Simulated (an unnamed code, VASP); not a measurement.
Timings for CaBr2: PBE, HSE06 and more

The system is a slab of composition CaBr2. A run at the HSE06 level (3 atoms, 6×6×1 k mesh) took 75 s in the unnamed code, on one NVIDIA H100 GPU and 2 threads of an AMD EPYC 7R13 (Zen 3).

Cell: 3 atoms, edges of 4.254, 4.254 and 30.674 Å, angles of 90°, 90° and 120°. Single points with forces, stress and bands on a path, computed with the unnamed code. Settings: no spin polarisation.

Method  Basis        k mesh   Gap (eV)  Largest force (eV/Å)  Wall time  Hardware                                            Notes
PBE     PAW, 420 eV  12×12×1  5.03      0.078                 5.9 s      2 threads, AMD EPYC 7R13 (Zen 3)                    also fields on a grid
r²SCAN  PAW, 500 eV  12×12×1  5.61      0.000                 11 s       2 threads, AMD EPYC 7R13 (Zen 3)
HSE06   PAW, 420 eV  6×6×1    6.43      0.009                 75 s       1 × NVIDIA H100 + 2 threads, AMD EPYC 7R13 (Zen 3)
PBE0    PAW, 420 eV  6×6×1    7.17      0.006                 62 s       1 × NVIDIA H100 + 2 threads, AMD EPYC 7R13 (Zen 3)  also fields on a grid

No ratio to PBE is drawn for r²SCAN, HSE06 or PBE0, since the runs differ in hardware or settings.

Another structure of this composition, at the start: 3 atoms, edges of 4.288, 4.288 and 30.674 Å, angles of 90°, 90° and 120°. Relaxations of the atoms and part of the cell, run with the unnamed code. Settings: a 6×6×1 k mesh; no spin polarisation. Each run used one NVIDIA H100 GPU and 2 threads of an AMD EPYC 7R13 (Zen 3).

Method  Basis        Gap (eV)  Wall time  Notes
LDA     PAW, 420 eV  4.73      11 s
r²SCAN  PAW, 500 eV  5.61      25 s       also fields on a grid

No ratio is drawn from the two times, since the runs differ in settings.

Cell: 3 atoms, edges of 4.254, 4.254 and 30.674 Å, angles of 90°, 90° and 120°. Single points with forces and stress, computed with VASP 6.6.1. Settings: no spin polarisation.

Method  Basis                    k mesh   Gap (eV)  Largest force (eV/Å)  Hardware                      Notes
PBE     PAW (Br, Ca_sv), 400 eV  12×12×1  5.03      0.094                 1 MPI rank, AMD EPYC (Zen 5)
r²SCAN  PAW (Br, Ca_sv), 440 eV  6×6×1    5.62      0.021                 1 MPI rank, Intel Xeon        also fields on a grid
HSE06   PAW (Br, Ca_sv), 400 eV  6×6×1    6.44      0.021                 1 MPI rank, AMD EPYC (Zen 3)  also fields on a grid

The starting cell is the same as just above. Relaxation of the atoms and part of the cell, computed with the unnamed code. Further output: fields on a grid. Settings: plane waves to 420 eV with PAW; a 6×6×1 k mesh; no spin polarisation. HSE06 took 2.3 min on one NVIDIA H100 GPU and 2 threads of an AMD EPYC 7R13 (Zen 3). Result: gap 6.44 eV.

Each step of the HSE06 (VASP) run was launched with:
    mpirun -np 1 vasp_std > vasp.out

Each time is the wall time of a single run on a host shared with other jobs, which makes it rough. Other jobs may have used the GPU too. The unnamed code was a development build of December 2026, and later builds may differ in speed. Gaps lie between the cell's highest filled and lowest empty level on the k mesh. Results belong to these settings; their convergence is not shown here.
